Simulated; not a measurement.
# C5H3FO3 at 2 levels of theory: results, times and hardware

C5H3FO3 (SMILES C=Cc1oc(=O)oc1F) has 12 atoms, and is taken here as neutral and with spin multiplicity 1. A run at the r²SCAN-D4/def2-SVP level (141 basis functions) finished in 1.6 s, on 4 threads of an Arm Neoverse V2. Every run below took under ten seconds.

Neighbour distances: C–F 1.31 Å, C–O 1.18 to 1.38 Å, C–C 1.33 to 1.44 Å, C–H 1.07 to 1.08 Å. Single points, computed with an electronic-structure code. Each one ran with 4 threads of an Arm Neoverse V2.
- r²SCAN-D4 (def2-SVP, 141 functions; no search from other starts): 1.6 s; energy −517.16623 hartree
- HF (STO-3G, 48 functions): 0.18 s; energy −508.28083 hartree

No ratio is drawn from the two times, since the runs differ in settings.

The r²SCAN-D4/def2-SVP run was launched with `dft run input.yaml --threads 4 --pin off --max-ram 7830MiB --events-out events.jsonl --progress --plain --runs-dir runs`.

Times are wall-clock times, each measured once on a host shared with other jobs, which makes it rough. The program was a development build of December 2026, and later builds may differ in speed. Unless noted, its times include a search for a lower state from other starts. The results hold for the settings shown, and need not be converged.
